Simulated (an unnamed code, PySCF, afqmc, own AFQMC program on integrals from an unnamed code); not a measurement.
# What PBE and CCSDT(Q) cost for AlNH3

AlNH3 has 5 atoms, and is taken here as neutral and with spin multiplicity 4, which need not be its ground state. A run at the CCSDT(Q)/cc-pVTZ level (106 basis functions) needed 23 s in the unnamed code, on one NVIDIA H100 GPU and 2 threads of an AMD EPYC 7R13 (Zen 3).

Neighbour distances: Al–N 1.77 Å, Al–H 1.60 Å, N–H 1.01 Å. Single points, run with the unnamed code.

| Method | Basis | Energy (hartree) | Correlation energy (hartree) | Wall time | Hardware | Notes |
| --- | --- | --- | --- | --- | --- | --- |
| PBE | cc-pVTZ (106 functions) | −298.60883 | – | 4.0 s | 1 × NVIDIA H100 + 2 threads, AMD EPYC 7R13 (Zen 3) | unrestricted |
| B97M-V | cc-pVTZ (106 functions) | −298.74645 | – | 6.5 s | 1 × NVIDIA H100 + 2 threads, AMD EPYC 7R13 (Zen 3) | unrestricted |
| r²SCAN | cc-pVTZ (106 functions) | −298.76628 | – | 4.5 s | 1 × NVIDIA H100 + 2 threads, AMD EPYC 7R13 (Zen 3) | unrestricted |
| HF | cc-pVTZ (106 functions) | −298.00493 | – | 1.6 s | 1 thread, AMD EPYC 7R13 (Zen 3) | unrestricted |
| B3LYP | cc-pVTZ (106 functions) | −298.83949 | – | 2.5 s | 1 × NVIDIA H100 + 2 threads, AMD EPYC 7R13 (Zen 3) | unrestricted |
| PBE0 | cc-pVTZ (106 functions) | −298.64013 | – | 1.9 s | 1 × NVIDIA H100 + 2 threads, AMD EPYC 7R13 (Zen 3) | unrestricted |
| ωB97M-V | cc-pVTZ (106 functions) | −298.75779 | – | 2.0 s | 1 × NVIDIA H100 + 2 threads, AMD EPYC 7R13 (Zen 3) | unrestricted |
| B2PLYP | cc-pVTZ (106 functions) | −298.65068 | – | 1.6 s | 1 × NVIDIA H100 + 2 threads, AMD EPYC 7R13 (Zen 3) | 6 frozen orbitals; unrestricted |
| MP2 | cc-pVDZ (47 functions) | −298.15345 | −0.18742 | 10 s | 1 thread, Intel Xeon at 2.5 GHz | 6 frozen orbitals; restricted open-shell; also forces |
| RPA@PBE | cc-pVTZ (106 functions) | −298.44487 | −0.49559 | 5.0 s | 1 × NVIDIA H100 + 2 threads, AMD EPYC 7R13 (Zen 3) | 6 frozen orbitals; unrestricted |
| FIC-NEVPT4(SD)(11,8) | 6-31G (28 functions) | −298.04280 | – | 4.2 s | 1 thread, Intel Xeon at 2.5 GHz | frozen core; restricted open-shell; no search from other starts |
| CCSD(T) | cc-pVTZ (106 functions) | −298.27256 | −0.26763 | 3.1 s | 1 × NVIDIA H100 + 2 threads, AMD EPYC 7R13 (Zen 3) | 6 frozen orbitals; unrestricted |
| CCSD(T) | def2-QZVPP (217 functions) | −298.29772 | −0.28252 | 11 s | 1 × NVIDIA H100 + 1 thread, AMD EPYC 7R13 (Zen 3) | 6 frozen orbitals; unrestricted |
| CCSDT(Q) | cc-pVTZ (106 functions) | −298.27372 | −0.26878 | 23 s | 1 × NVIDIA H100 + 2 threads, AMD EPYC 7R13 (Zen 3) | 6 frozen orbitals; unrestricted |

No ratio to PBE/cc-pVTZ is drawn for the higher levels, because of different hardware or settings or searches for a lower state. CCSDT(Q)/cc-pVTZ lies 1.16 millihartree below CCSD(T)/cc-pVTZ. A busy host probably lengthened the run of MP2/cc-pVDZ.

The geometry is the same as above. Single point, computed with afqmc (an in-house AFQMC program). Settings: cc-pVDZ (47 functions); unrestricted; 11 correlated electrons; integrals made beforehand. AFQMC/HF (phaseless, with the HF trial state; statistical error 0.80 millihartree) result: energy −298.18925 hartree.

Neighbour distances: Al–N 1.77 Å, Al–H 1.60 Å, N–H 1.01 Å. Single points, run with PySCF 2.14.0. Settings: STO-3G (17 functions); unrestricted. Each run used 1 thread of an Arm Neoverse V1.

| Method | Energy (hartree) | Correlation energy (hartree) | Dipole (D) | Notes |
| --- | --- | --- | --- | --- |
| B3LYP | −294.98203 | – | 5.88 |  |
| B2PLYP | −294.76242 | – | – | 6 frozen orbitals |
| MP2 | −294.25706 | −0.04772 | – | 6 frozen orbitals |
| CISD | −294.27730 | −0.06796 | – | 6 frozen orbitals |
| CCSD(T) | −294.27986 | −0.07051 | – | 6 frozen orbitals |
| CCSDT | −294.28002 | −0.07068 | – | 6 frozen orbitals |

CCSDT lies 0.16 millihartree below CCSD(T).

The CCSDT(Q)/cc-pVTZ run was launched with `dft run in.yaml --threads 2 --pin off --events-out ev --progress --plain --max-ram 15360MiB --backend cuda --devices 0, --max-vram 18GiB`.

Times are wall-clock times, each measured once on a shared host, where other jobs can slow it. Other jobs may have used the GPU too. The times of the unnamed code are those of a development build of December 2026. Unless noted, its times include a search for a lower state from other starts. Results belong to these settings; their convergence is not shown here.
